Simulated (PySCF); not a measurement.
CH4BCl2Cu: results and run times by method

CH4BCl2Cu has 9 atoms, and is taken here as neutral and with spin multiplicity 1. A run at the PBE0-D3(BJ)/ma-def2-TZVP level (225 basis functions) took 21 s in PySCF, on 1 thread of an Intel Xeon at 2.7 GHz. Every run below took under a minute.

Neighbour distances include: Cu–Cl 2.25 Å, B–Cl 2.00 Å, B–C 1.57 Å, C–H 1.10 Å. Single points, run with PySCF 2.14.0 (with in-house routines). Settings: density fitting. Hardware for each run: 1 thread of an Intel Xeon at 2.7 GHz.

Method       Basis                         Energy (hartree)  HOMO–LUMO gap (eV)  Dipole (D)  Wall time
B3LYP        6-31G (79 functions)          −2626.02758       2.98                3.33        7.0 s
PBE0-D3(BJ)  ma-def2-TZVP (225 functions)  −2625.81216       4.98                3.49        21 s

No cost ratio is given, since the runs differ in settings.

Each time is the wall time of a single run on a host shared with other jobs, which makes it rough. Results belong to these settings; their convergence is not shown here.
